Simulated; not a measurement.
# Timings for BSn23O47: PBE, HSE06 and more

The system is a supercell of composition BSn23O47. A run at the HSE06 level (71 atoms, 1×1×1 k mesh) took 2.3 min, on 8 threads of an Intel Xeon Platinum 8559C (Emerald Rapids), building on an earlier run. Every run below took under five minutes.

Cell: 71 atoms, edges of 9.655, 9.655 and 9.714 Å, angles of 90°, 12.75 Å³ per atom. Single points with forces, computed with an electronic-structure code. Settings: a 1×1×1 k mesh; spin-polarised; total moment held. Hardware for each run: 8 threads of an Intel Xeon Platinum 8559C (Emerald Rapids).
- PBE (plane waves to 420 eV with PAW (an earlier set); started from an earlier run): 4.3 s; gap 0.05 eV, largest force 0.012 eV/Å, net moment 1.00 μB
- r²SCAN (plane waves to 500 eV with PAW (an earlier set)): 16 s; gap 0.09 eV, largest force 0.431 eV/Å, net moment 1.00 μB
- HSE06 (plane waves to 420 eV with PAW (an earlier set); started from an earlier run; also populations, field gradients and analysis of states): 2.3 min; gap 0.33 eV, largest force 0.625 eV/Å, net moment 1.00 μB

No ratio to PBE is drawn for r²SCAN or HSE06, since the runs differ in settings. From PBE to HSE06 the gap goes from 0.05 to 0.33 eV. At one k point in this cell, the results of HSE06 may be off.

The HSE06 run was launched with `dft run input.yaml --threads 8 --pin off --max-ram 19783MiB --backend cpu --events-out ev --progress --plain --runs-dir out`.

Each time is the wall time of a single run on a host shared with other jobs, which makes it rough. The program was a development build of December 2026, and later builds may differ in speed. With spin, its times can include a search for a lower state. Gaps lie between the cell's highest filled and lowest empty level on the k mesh. Results belong to these settings; their convergence is not shown here.
